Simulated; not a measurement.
What LDA and CCSD(T) cost for C2H6O2Si

C2H6O2Si (SMILES C=C(O)[SiH2]O) has 11 atoms, and is taken here as neutral and with spin multiplicity 1. A run at the CCSD(T)/def2-TZVPP level (250 basis functions) finished in 1.9 min, on 4 threads of an Arm Neoverse V2. Every run below took under five minutes.

Neighbour distances include: Si–O 1.65 Å, Si–C 1.88 Å, C–O 1.36 Å, C–C 1.33 Å. Single points, run with an electronic-structure code. Each one ran with 4 threads of an Arm Neoverse V2.

Method      Basis                       Energy (hartree)  Correlation energy (hartree)  HOMO–LUMO gap (eV)  Dipole (D)  Wall time  Notes
LDA         def2-TZVPP (250 functions)  −516.91214        –                             4.67                –           0.90 s
BLYP-D4     def2-TZVPP (250 functions)  −519.84496        –                             4.70                –           1.5 s
B97M-V      def2-TZVPP (250 functions)  −519.77194        –                             5.19                –           7.0 s
r²SCAN-D4   def2-TZVPP (250 functions)  −519.74543        –                             5.18                2.05        3.4 s      also forces
HSE06-D4    def2-TZVPP (250 functions)  −519.49881        –                             6.08                –           2.3 s
PBE0-D4     def2-TZVPP (250 functions)  −519.51720        –                             6.86                –           2.1 s
r²SCANh-D4  def2-TZVPP (250 functions)  −519.73072        –                             5.98                –           3.7 s
B2PLYP      def2-TZVPP (250 functions)  −519.60408        –                             –                   –           4.1 s      9 frozen orbitals
MP2         def2-QZVPP (478 functions)  −519.03625        −0.99330                      –                   –           16 s       9 frozen orbitals
RPA@PBE     def2-TZVPP (250 functions)  −519.45159        −1.49004                      –                   –           4.0 s      9 frozen orbitals
CCSD(T)     def2-TZVPP (250 functions)  −519.01821        −0.99533                      –                   –           1.9 min    9 frozen orbitals

At the same numerical settings on the same kind of machine, B2PLYP/def2-TZVPP took about 2.7 times as long as BLYP-D4/def2-TZVPP, RPA@PBE/def2-TZVPP about 2.7 times and CCSD(T)/def2-TZVPP about 76 times. No ratio to BLYP-D4/def2-TZVPP is drawn for r²SCAN-D4/def2-TZVPP or MP2/def2-QZVPP, since the runs differ in settings.

Each time is the wall time of a single run on a host shared with other jobs, which makes it rough. The program was a development build of December 2026, and later builds may differ in speed. Unless noted, its times include a search for a lower state from other starts. Results belong to these settings; their convergence is not shown here.
